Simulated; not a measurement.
# What PBE and PBE0 cost for B5As5

B5As5 has 10 atoms, and is taken here as neutral and with spin multiplicity 3, which need not be its ground state. A run at the PBE0-D4/def2-SVP level (230 basis functions) took 34 s, on 4 threads of an Arm Neoverse V1. Every run below took under a minute.

Neighbour distances: As–As 2.36 Å, B–As 1.93 to 2.18 Å, B–B 1.70 to 1.78 Å. Single points, run with an electronic-structure code. Settings: def2-SVP (230 functions); unrestricted; no search from other starts. Hardware for each run: 4 threads of an Arm Neoverse V1.

| Method | Energy (hartree) | Wall time | Notes |
| --- | --- | --- | --- |
| PBE-D4 | −11300.37439 | 14 s | started from an earlier run |
| r²SCAN-D4 | −11302.11210 | 36 s | started from an earlier run |
| PBE0-D4 | −11300.69669 | 34 s |  |

No ratio to PBE-D4 is drawn for r²SCAN-D4 or PBE0-D4, because of different settings or a start from an earlier run.

The PBE0-D4 run was launched with `dft run in.yaml --threads 4 --pin off --events-out ev --progress --plain --max-ram 6963MiB`.

Times are wall-clock times, each measured once on a shared host, where other jobs can slow it. The times of the program are those of a development build of December 2026. Results belong to these settings; their convergence is not shown here.
